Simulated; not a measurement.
# The cost of calculations on SiCl4

SiCl4 has 5 atoms, and is taken here as neutral and with spin multiplicity 1. A run at the r²SCAN-D4/def2-SVP level (90 basis functions) needed 2.9 s, on 1 thread of an Arm Neoverse V1. Every run below took under ten seconds.

Neighbour distances: Cl–Cl 2.02 Å, Si–Cl 2.03 to 2.07 Å. No bond of normal length joins Cl2 and SiCl2, which come within 2.58 Å. Single points, run with an electronic-structure code. Each run used 1 thread of an Arm Neoverse V1.
- r²SCAN-D4 (def2-SVP, 90 functions; no search from other starts): 2.9 s; energy −2129.49109 hartree
- HF (STO-3G, 45 functions): 0.28 s; energy −2103.94121 hartree

No cost ratio is given, since the runs differ in settings.

The r²SCAN-D4/def2-SVP run was launched with `dft run input.yaml --threads 1 --pin off --max-ram 2610MiB --events-out events.jsonl --progress --plain --runs-dir runs`.

Times are wall-clock times, each measured once on a shared host, where other jobs can slow it. The program was a development build of December 2026, and later builds may differ in speed. Unless noted, its times include a search for a lower state from other starts. The results hold for the settings shown, and need not be converged.
